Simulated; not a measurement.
# Timings for TaW2N4: PBE and r²SCAN

The system is a crystal of composition TaW2N4. A run at the r²SCAN level (7 atoms, 10×10×10 k mesh) finished in 32 s, on 1 thread of an Intel Xeon Platinum 8259CL (Cascade Lake). Every run below took under five minutes.

Cell: 7 atoms, space group I4/mmm, edges of 5.149 Å, angles of 131.2°, 131.2° and 71.5°, 10.79 Å³ per atom. Single points with forces and stress, run with an electronic-structure code. Settings: a 10×10×10 k mesh; no spin polarisation. Each one ran with 1 thread of an Intel Xeon Platinum 8259CL (Cascade Lake).
- PBE (plane waves to 420 eV with PAW; also bands on a path, DOS, Bader charges and populations): 2.8 min; no gap, pressure 0.0 GPa, largest force 0.001 eV/Å
- r²SCAN (plane waves to 500 eV with PAW): 32 s; no gap, pressure −5.1 GPa, largest force 0.239 eV/Å

No cost ratio is given, since the runs differ in settings.

The r²SCAN run was launched with `dft run input.yaml --threads 1 --pin off --max-ram 2560MiB --backend cpu --events-out ev --progress --plain --runs-dir out`.

Times are wall-clock times, each measured once on a host shared with other jobs, which makes it rough. The times of the program are those of a development build of December 2026. Results belong to these settings; their convergence is not shown here.
